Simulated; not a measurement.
# The cost of calculations on COSeZn

COSeZn has 4 atoms, and is taken here as neutral and with spin multiplicity 1. A run at the r²SCAN-D4/def2-SVP level (91 basis functions) needed 1.7 s, on 2 threads of an Arm Neoverse V2.

Neighbour distances: C–Se 1.69 Å, Zn–O 2.28 Å, C–O 1.18 Å. Single points, computed with an electronic-structure code. Each one ran with 2 threads of an Arm Neoverse V2.

| Method | Basis | Energy (hartree) | Wall time | Notes |
| --- | --- | --- | --- | --- |
| r²SCAN-D4 | def2-SVP (91 functions) | −4293.55094 | 1.7 s | no search from other starts |
| HF | STO-3G (46 functions) | −4241.97104 | 3.3 s |  |

No ratio is drawn from the two times, since the runs differ in settings.

The r²SCAN-D4/def2-SVP run was launched with `dft run input.yaml --threads 2 --pin off --max-ram 4350MiB --events-out events.jsonl --progress --plain --runs-dir runs`.

Times are wall-clock times, each measured once on a host shared with other jobs, which makes it rough. The program was a development build of December 2026, and later builds may differ in speed. Unless noted, its times include a search for a lower state from other starts. Results belong to these settings; their convergence is not shown here.
